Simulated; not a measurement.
# How long does PBE0 take for SiH5SeO?

SiH5SeO (SMILES [OH2+][SiH2][SeH]) has 8 atoms, and is taken here with a charge of +1 and with spin multiplicity 1. A geometry optimisation at the PBE0-D4/def2-SVP level (89 basis functions) needed 2.7 min, on 1 thread of an Intel Xeon Platinum 8259CL (Cascade Lake). Every run below took under five minutes.

Neighbour distances at the start include: Si–Se 2.23 Å, Si–O 1.94 Å, Se–H 1.44 Å, Si–H 1.46 Å. Geometry optimisations, computed with an electronic-structure code. Settings: def2-SVP (89 functions).

| Method | Energy (hartree) | Wall time | Hardware |
| --- | --- | --- | --- |
| HF | −2765.89474 | 2.0 min | 1 thread, Intel Xeon at 2.5 GHz (Skylake/Cascade Lake) |
| PBE0-D4 | −2768.11411 | 2.7 min | 1 thread, Intel Xeon Platinum 8259CL (Cascade Lake) |

No ratio is drawn from the two times, since the runs differ in hardware.

The PBE0-D4 run was launched with `dft run input.yaml --threads 1 --pin off --max-ram 2048MiB --backend cpu --events-out ev --progress --plain --runs-dir out`.

Times are wall-clock times, each measured once on a host shared with other jobs, which makes it rough. The program was a development build of December 2026, and later builds may differ in speed. Unless noted, its times include a search for a lower state from other starts. The results hold for the settings shown, and need not be converged.
